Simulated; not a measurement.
# Ti6SiN8: results and run times by method

The system is a supercell of composition Ti6SiN8. A run at the r²SCAN level (15 atoms, 4×4×4 k mesh) needed 12 s, on 8 threads of an Arm Neoverse V2.

Cell: 15 atoms, edges of 6.006 Å, angles of 60°, 10.21 Å³ per atom. Single points with forces, computed with an electronic-structure code. Settings: a 4×4×4 k mesh; no spin polarisation. Each one ran with 8 threads of an Arm Neoverse V2.
- LDA (plane waves to 420 eV with PAW (an earlier set)): 5.4 s; no gap, largest force 0.279 eV/Å
- PBEsol (plane waves to 420 eV with PAW (an earlier set)): 5.2 s; no gap, largest force 0.119 eV/Å
- r²SCAN (plane waves to 500 eV with PAW (an earlier set)): 12 s; no gap, largest force 0.185 eV/Å

No ratio to LDA is drawn for r²SCAN, since the runs differ in settings.

The r²SCAN run was launched with `dft run input.yaml --threads 8 --pin off --max-ram 19783MiB --backend cpu --events-out ev --progress --plain --runs-dir out`.

Times are wall-clock times, each measured once on a shared host, where other jobs can slow it. The program was a development build of December 2026, and later builds may differ in speed. Results belong to these settings; their convergence is not shown here.
